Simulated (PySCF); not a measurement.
# Timings for C7H8N: ωB97X and PBE0

C7H8N (SMILES C[N-]c1ccccc1) has 16 atoms, and is taken here with a charge of −1 and with spin multiplicity 1. An NMR calculation at the PBE0/pcSseg-1 level (176 basis functions) needed 18 s in PySCF, on 1 thread of an Arm Neoverse V1. Every run below took under a minute.

Neighbour distances: C–N 1.33 to 1.42 Å, C–C 1.38 to 1.45 Å, C–H 1.09 to 1.12 Å. NMR calculation, computed with PySCF 2.14.0 (with in-house routines). Settings: pcSseg-1 (176 functions); density fitting. PBE0 took 18 s on 1 thread of an Arm Neoverse V1. Result: mean C shielding 70.5 ppm, mean H shielding 26.72 ppm, HOMO–LUMO gap 4.50 eV.

The geometry is the same as above. Single point, run with PySCF 2.14.0 (with in-house routines). Settings: ma-def2-SVP (184 functions); density fitting; continuum solvent, dichloromethane. ωB97X-D3(BJ) took 11 s on 1 thread of an Arm Neoverse V1. Result: energy −326.32192 hartree, HOMO–LUMO gap 7.99 eV.

Each time is the wall time of a single run on a shared host, where other jobs can slow it. The results hold for the settings shown, and need not be converged.
